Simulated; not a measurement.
The cost of calculations on C5H5OPS

C5H5OPS (SMILES Oc1pcccc1S) has 13 atoms, and is taken here as neutral and with spin multiplicity 1. A run at the CCSD(T)/def2-SVP level (145 basis functions) took 44 s, on 2 threads of an Arm Neoverse V2. Every run below took under a minute.

Neighbour distances include: C–S 1.78 Å, C–P 1.74 to 1.76 Å, C–O 1.36 Å, C–C 1.39 to 1.41 Å. Single points, run with an electronic-structure code. Each run used 2 threads of an Arm Neoverse V2.

Method   Basis                       Energy (hartree)  Correlation energy (hartree)  Wall time  Notes
MP2      def2-TZVPP (340 functions)  −1006.82876       −1.35127                      20 s       16 frozen orbitals
CCSD(T)  def2-SVP (145 functions)    −1006.09875       −1.18127                      44 s       16 frozen orbitals

No ratio is drawn from the two times, since the runs differ in settings.

Another geometry was used too. Neighbour distances include: C–S 1.77 Å, C–P 1.73 to 1.75 Å, C–O 1.37 Å, C–C 1.38 to 1.39 Å. Single point, computed with an electronic-structure code. Settings: def2-SVP (145 functions); no search from other starts. r²SCAN-D4 took 3.3 s on 2 threads of an Arm Neoverse V2. Result: energy −1007.67168 hartree, HOMO–LUMO gap 3.39 eV.

The CCSD(T)/def2-SVP run was launched with:
    dft run input.yaml --threads 2 --pin off --max-ram 5220MiB --events-out events.jsonl --progress --plain --runs-dir runs

Times are wall-clock times, each measured once on a host shared with other jobs, which makes it rough. The program was a development build of December 2026, and later builds may differ in speed. Unless noted, its times include a search for a lower state from other starts. The results hold for the settings shown, and need not be converged.
